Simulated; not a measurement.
Timings for MgC24: PBEsol and HSE06

The system is a supercell of composition MgC24 with a charge of +2 per cell. A run at the HSE06 level (25 atoms, 1×1×1 shifted k mesh) took 4.0 s, on one NVIDIA H100 GPU and 4 threads of an AMD EPYC 7R13 (Zen 3). Every run below took under ten seconds.

Cell: 25 atoms, edges of 5.026, 5.026 and 7.539 Å, angles of 60°, 5.39 Å³ per atom. Single point with forces, populations and analysis of states, run with an electronic-structure code. Settings: plane waves to 420 eV with PAW; a 1×1×1 shifted k mesh; no spin polarisation; symmetry off. HSE06 took 4.0 s on one NVIDIA H100 GPU and 4 threads of an AMD EPYC 7R13 (Zen 3). Result: largest force 0.295 eV/Å.

At one k point in this cell, the results of HSE06 may be off.

Starting cell: 25 atoms, edges of 5.026, 5.026 and 7.539 Å, angles of 60°, 5.39 Å³ per atom. Its atoms' positions may differ from those above. Relaxation of the atoms, computed with an electronic-structure code. Further output: populations. Settings: plane waves to 420 eV with PAW; a 1×1×1 shifted k mesh; no spin polarisation; symmetry off. PBEsol took 9.8 s on one NVIDIA H100 GPU and 4 threads of an AMD EPYC 7R13 (Zen 3). Result: gap 4.42 eV.

The HSE06 run was launched with:
    dft run in.yaml --threads 4 --pin off --max-ram 38950MiB --runs-dir r --events-out ev --progress --plain --backend cuda --devices 0, --max-vram 37GiB

Times are wall-clock times, each measured once on a host shared with other jobs, which makes it rough. Other jobs may have used the GPU too. The times of the program are those of a development build of December 2026. Gaps lie between the cell's highest filled and lowest empty level on the k mesh. The 1×1×1 mesh is coarse, and a denser one would cost more. The results hold for the settings shown, and need not be converged.
